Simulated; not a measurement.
# CHAlO: results and run times by method

CHAlO has 4 atoms, and is taken here with a charge of +1 and with spin multiplicity 4, which need not be its ground state. A run at the CCSD(T)/def2-QZVPP level (214 basis functions) finished in 48 s, on 4 threads of an Intel Xeon at 2.6 GHz. Every run below took under a minute.

Neighbour distances: Al–C 1.93 Å, C–O 1.31 Å, O–H 0.97 Å. Single points, computed with an electronic-structure code.

| Method | Basis | Energy (hartree) | Correlation energy (hartree) | Wall time | Hardware | Notes |
| --- | --- | --- | --- | --- | --- | --- |
| BLYP | cc-pVDZ (51 functions) | −355.92059 | – | 0.42 s | 1 thread, AMD EPYC 9R45 (Zen 5) | unrestricted |
| PBE | cc-pVDZ (51 functions) | −355.67577 | – | 0.42 s | 1 thread, AMD EPYC 9R45 (Zen 5) | unrestricted |
| r²SCAN | cc-pVDZ (51 functions) | −355.85646 | – | 0.90 s | 1 thread, AMD EPYC 9R45 (Zen 5) | unrestricted |
| HF | cc-pVDZ (51 functions) | −354.86838 | – | 0.21 s | 1 thread, AMD EPYC 9R45 (Zen 5) | unrestricted |
| B3LYP | cc-pVDZ (51 functions) | −355.95013 | – | 0.60 s | 1 thread, AMD EPYC 9R45 (Zen 5) | unrestricted |
| PBE0 | cc-pVDZ (51 functions) | −355.69531 | – | 0.60 s | 1 thread, AMD EPYC 9R45 (Zen 5) | unrestricted |
| ωB97M-V | cc-pVDZ (51 functions) | −355.88031 | – | 2.4 s | 1 thread, AMD EPYC 9R45 (Zen 5) | unrestricted |
| B2PLYP | cc-pVDZ (51 functions) | −355.71190 | – | 0.96 s | 1 thread, AMD EPYC 9R45 (Zen 5) | 7 frozen orbitals; unrestricted |
| MP2 | cc-pVDZ (51 functions) | −355.17213 | −0.31015 | 0.45 s | 1 thread, AMD EPYC 9R45 (Zen 5) | 7 frozen orbitals; restricted open-shell; also forces |
| RPA@PBE | cc-pVDZ (51 functions) | −355.35100 | −0.51566 | 0.66 s | 1 thread, AMD EPYC 9R45 (Zen 5) | 7 frozen orbitals; unrestricted |
| CCSD(T) | cc-pVDZ (51 functions) | −355.20354 | −0.33517 | 1.3 s | 1 thread, AMD EPYC 9R45 (Zen 5) | 7 frozen orbitals; unrestricted |
| CCSD(T) | def2-TZVPP (118 functions) | −355.32465 | −0.41096 | 15 s | 1 × NVIDIA H100 + 2 threads, AMD EPYC 7R13 (Zen 3) | 7 frozen orbitals; unrestricted |
| CCSD(T) | def2-QZVPP (214 functions) | −355.36353 | −0.43808 | 48 s | 4 threads, Intel Xeon at 2.6 GHz | 7 frozen orbitals; unrestricted |
| CCSDT(Q) | cc-pVDZ (51 functions) | −355.20606 | −0.33768 | 36 s | 1 thread, AMD EPYC 9R45 (Zen 5) | 7 frozen orbitals; unrestricted |

No ratio to PBE/cc-pVDZ is drawn for the higher levels, because of different hardware or settings or searches for a lower state. CCSDT(Q)/cc-pVDZ lies 2.52 millihartree below CCSD(T)/cc-pVDZ.

The CCSD(T)/def2-QZVPP run was launched with `dft run in.yaml --threads 4 --pin off --events-out ev --progress --plain --max-ram 9574MiB`.

Each time is the wall time of a single run on a shared host, where other jobs can slow it. Other jobs may have used the GPU too. The program was a development build of December 2026, and later builds may differ in speed. Unless noted, its times include a search for a lower state from other starts. The results hold for the settings shown, and need not be converged.
